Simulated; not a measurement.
# Cd36ZnSe36: results and run times by method

The system is a supercell of composition Cd36ZnSe36 with a charge of +1 per cell. A run at the HSE06 level (73 atoms, 1×1×1 shifted k mesh) finished in 2.3 min, on one NVIDIA H100 GPU and 4 threads of an AMD EPYC 7R13 (Zen 3), building on an earlier run. Every run below took under five minutes.

Cell: 73 atoms, edges of 13.021, 13.021 and 14.156 Å, angles of 90°, 90° and 120°, 28.47 Å³ per atom. Single points with forces, computed with an electronic-structure code. Settings: spin-polarised; total moment held. Hardware for each run: one NVIDIA H100 GPU and 4 threads of an AMD EPYC 7R13 (Zen 3).
- PBE (plane waves to 420 eV with PAW (an earlier set); 2×2×2 shifted mesh; started from an earlier run; also populations, field gradients and analysis of states): 60 s; gap 0.06 eV, largest force 0.119 eV/Å, net moment 1.00 μB
- r²SCAN (plane waves to 500 eV with PAW (an earlier set); 1×1×1 shifted mesh): 11 s; gap 0.62 eV, largest force 0.109 eV/Å, net moment 1.00 μB
- HSE06 (plane waves to 420 eV with PAW (an earlier set); 1×1×1 shifted mesh; started from an earlier run; also populations, field gradients and analysis of states): 2.3 min; largest force 0.089 eV/Å

No ratio to PBE is drawn for r²SCAN or HSE06, since the runs differ in settings. At one k point in this cell, the results of HSE06 may be off.

Times are wall-clock times, each measured once on a shared host, where other jobs can slow it. Other jobs may have used the GPU too. The times of the program are those of a development build of December 2026. With spin, its times can include a search for a lower state. Gaps lie between the cell's highest filled and lowest empty level on the k mesh. Results belong to these settings; their convergence is not shown here.
